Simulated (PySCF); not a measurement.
# What KT3 and PBE0 cost for C7H6ClF

C7H6ClF (SMILES C#CC1C=CC(F)C1Cl) has 15 atoms, and is taken here as neutral and with spin multiplicity 1. An NMR calculation at the PBE0/pcSseg-1 level (190 basis functions) took 45 s in PySCF, on 1 thread of an Intel Xeon at 2.7 GHz. Every run below took under a minute.

Neighbour distances: C–Cl 1.79 Å, C–F 1.37 Å, C–C 1.20 to 1.54 Å, C–H 1.05 to 1.10 Å. NMR calculation, run with PySCF 2.14.0 (with in-house routines). Settings: pcSseg-1 (190 functions); density fitting. KT3 took 44 s on 1 thread of an Arm Neoverse V1. Result: mean C shielding 96.0 ppm, mean H shielding 27.03 ppm, HOMO–LUMO gap 5.26 eV.

Another geometry was used too. Neighbour distances: C–Cl 1.77 Å, C–F 1.39 Å, C–C 1.20 to 1.53 Å, C–H 1.06 to 1.11 Å. The geometry need not be a minimum. NMR calculation, computed with PySCF 2.14.0 (with in-house routines). Settings: pcSseg-1 (190 functions); density fitting. PBE0 took 45 s on 1 thread of an Intel Xeon at 2.7 GHz. Result: mean C shielding 91.6 ppm, mean H shielding 26.63 ppm, HOMO–LUMO gap 7.22 eV.

Times are wall-clock times, each measured once on a host shared with other jobs, which makes it rough. Results belong to these settings; their convergence is not shown here.
